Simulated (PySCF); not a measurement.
# What PBE and CCSD(T) cost for ZrSiH3OF3

ZrSiH3OF3 has 9 atoms, and is taken here as neutral and with spin multiplicity 1. A run at the CCSD(T)/def2-SVP level (120 basis functions) needed 2.9 min in PySCF, on 2 threads of an Intel Xeon 6975P-C (Granite Rapids). Every run below took under five minutes.

Neighbour distances include: Zr–Si 3.57 Å, Zr–F 1.90 Å, Zr–O 1.92 Å, Si–O 1.65 Å. Single points, computed with PySCF 2.14.0. Settings: density fitting; core potential. Each run used 2 threads of an Intel Xeon 6975P-C (Granite Rapids).

| Method | Basis | Energy (hartree) | Correlation energy (hartree) | HOMO–LUMO gap (eV) | Dipole (D) | Wall time | Notes |
| --- | --- | --- | --- | --- | --- | --- | --- |
| PBE-D4 | def2-TZVPP (264 functions) | −713.16743 | – | 6.20 | 1.54 | 21 s |  |
| SVWN5 | def2-TZVPP (264 functions) | −709.95944 | – | 6.02 | 1.70 | 14 s |  |
| r²SCAN-D4 | def2-TZVPP (264 functions) | −713.50809 | – | 6.76 | 1.55 | 30 s |  |
| B3LYP-D4 | def2-TZVPP (264 functions) | −713.71759 | – | 8.09 | 1.65 | 14 s |  |
| PBE0-D4 | def2-TZVPP (264 functions) | −713.16093 | – | 8.56 | 1.64 | 14 s |  |
| ωB97M-V | def2-TZVPP (264 functions) | −713.46266 | – | 11.97 | 1.55 | 68 s |  |
| B2PLYP | def2-TZVPP (264 functions) | −713.26062 | – | – | – | 14 s | 9 frozen orbitals |
| MP2 | def2-TZVPP (264 functions) | −712.41668 | −1.45745 | – | – | 4.8 s | 9 frozen orbitals |
| CCSD(T) | def2-SVP (120 functions) | −711.49902 | −1.13530 | – | – | 2.9 min | 9 frozen orbitals |

With matching settings and hardware, ωB97M-V/def2-TZVPP took about 4.8 times as long as SVWN5/def2-TZVPP, B2PLYP/def2-TZVPP about as long and MP2/def2-TZVPP about 0.34 times. A ratio under one can come from fewer iterations or a quieter host. No ratio to SVWN5/def2-TZVPP is drawn for CCSD(T)/def2-SVP, since the runs differ in settings.

The CCSD(T)/def2-SVP run was launched with `python input.py`.

Times are wall-clock times, each measured once on a shared host, where other jobs can slow it. Results belong to these settings; their convergence is not shown here.
